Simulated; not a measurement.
# GaH3O: results and run times by method

GaH3O has 5 atoms, and is taken here as neutral and with spin multiplicity 1. A geometry optimisation at the B3LYP/def2-SVP level (61 basis functions) needed 30 s, on 1 thread of an Arm Neoverse V2. Every run below took under a minute.

Neighbour distances at the start: Ga–O 1.81 Å, O–H 0.96 Å, H–H 0.72 Å. No bond of normal length joins GaHO and H2, which come within 2.77 Å. Geometry optimisation, computed with an electronic-structure code. Settings: def2-SVP (61 functions). B3LYP took 30 s on 1 thread of an Arm Neoverse V2. Result: energy −2001.63267 hartree, dipole 1.60 D.

Neighbour distances at the start: Ga–O 1.83 Å, O–H 0.98 Å, H–H 0.72 Å. No bond of normal length joins GaHO and H2, which come within 2.77 Å. Geometry optimisation, run with an electronic-structure code. Settings: def2-SVP (61 functions). BLYP-D4 took 18 s on 1 thread of an AMD EPYC 7B13 (Zen 3). Result: energy −2001.63978 hartree, dipole 1.66 D.

The B3LYP run was launched with `dft run input.yaml --threads 1 --pin off --max-ram 2048MiB --backend cpu --events-out ev --progress --plain --runs-dir out`.

Each time is the wall time of a single run on a host shared with other jobs, which makes it rough. The times of the program are those of a development build of December 2026. Unless noted, its times include a search for a lower state from other starts. Results belong to these settings; their convergence is not shown here.
